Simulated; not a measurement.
# CH10AlBSi2: results and run times by method

CH10AlBSi2 has 15 atoms, and is taken here as neutral and with spin multiplicity 1. A run at the r²SCAN-D4/def2-SVP level (132 basis functions) finished in 3.6 s, on 2 threads of an Arm Neoverse V2. Every run below took under ten seconds.

Neighbour distances include: Si–C 1.90 Å, Al–C 2.05 Å, B–Si 1.97 Å, Al–B 2.30 Å. Single points, run with an electronic-structure code. Each run used 2 threads of an Arm Neoverse V2.

| Method | Basis | Energy (hartree) | Wall time | Notes |
| --- | --- | --- | --- | --- |
| r²SCAN-D4 | def2-SVP (132 functions) | −889.89982 | 3.6 s | no search from other starts |
| HF | STO-3G (47 functions) | −877.80882 | 0.24 s |  |

No ratio is drawn from the two times, since the runs differ in settings.

The r²SCAN-D4/def2-SVP run was launched with `dft run input.yaml --threads 2 --pin off --max-ram 4350MiB --events-out events.jsonl --progress --plain --runs-dir runs`.

Each time is the wall time of a single run on a shared host, where other jobs can slow it. The program was a development build of December 2026, and later builds may differ in speed. Unless noted, its times include a search for a lower state from other starts. Results belong to these settings; their convergence is not shown here.
